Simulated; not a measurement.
# V2S3: results and run times by method

V2S3 has 5 atoms, and is taken here as neutral and with spin multiplicity 1. A run at the RPA@PBE/def2-TZVP level (201 basis functions) finished in 20 s, on 4 threads of an Arm Neoverse V2, building on an earlier run. Every run below took under a minute.

Neighbour distances: V–V 1.99 Å, V–S 2.23 to 2.46 Å, S–S 2.15 Å. Single points, run with an electronic-structure code. Settings: def2-TZVP (201 functions); no search from other starts; started from an earlier run. Each run used 4 threads of an Arm Neoverse V2.
- PBE-D4 (also forces): 3.1 s; energy −3081.80189 hartree, HOMO–LUMO gap 0.46 eV, dipole 1.79 D
- r²SCAN-D4: 7.5 s; energy −3082.57302 hartree, HOMO–LUMO gap 0.70 eV
- B3LYP-D4: 6.0 s; energy −3082.75550 hartree, HOMO–LUMO gap 2.03 eV
- PBE0-D4: 9.5 s; energy −3081.82017 hartree, HOMO–LUMO gap 2.38 eV
- r²SCANh-D4: 10 s; energy −3082.50580 hartree, HOMO–LUMO gap 1.44 eV
- RPA@PBE (25 frozen orbitals): 20 s; energy −3080.32384 hartree, correlation energy −2.35706 hartree

No ratio to PBE-D4 is drawn for the higher levels, since the runs differ in settings.

The RPA@PBE run was launched with `dft run in.yaml --threads 4 --pin off --events-out ev --progress --plain --max-ram 4787MiB`.

Times are wall-clock times, each measured once on a shared host, where other jobs can slow it. The times of the program are those of a development build of December 2026. The results hold for the settings shown, and need not be converged.
